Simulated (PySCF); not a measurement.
# How long does B3LYP take for C11H8BrF?

C11H8BrF (SMILES FCc1cccc2cccc(Br)c12) has 21 atoms, and is taken here as neutral and with spin multiplicity 1. A run at the B3LYP/def2-SVP level (240 basis functions) finished in 28 s in PySCF, on 1 thread of an Arm Neoverse V2. Every run below took under a minute.

Neighbour distances: C–Br 1.92 Å, C–F 1.37 Å, C–C 1.36 to 1.51 Å, C–H 1.08 to 1.10 Å. NMR calculation, run with PySCF 2.14.0 (with in-house routines). Settings: 6-31G* (216 functions); density fitting. mPW1PW91 took 46 s on 1 thread of an Arm Neoverse V2. Result: mean C shielding 74.6 ppm, mean H shielding 24.90 ppm, HOMO–LUMO gap 4.94 eV.

The geometry is the same as above. Single point, run with PySCF 2.14.0 (with in-house routines). Settings: def2-SVP (240 functions); density fitting. B3LYP took 28 s on 1 thread of an Arm Neoverse V2. Result: energy −3097.31166 hartree, HOMO–LUMO gap 4.54 eV, dipole 2.28 D.

Times are wall-clock times, each measured once on a shared host, where other jobs can slow it. Results belong to these settings; their convergence is not shown here.
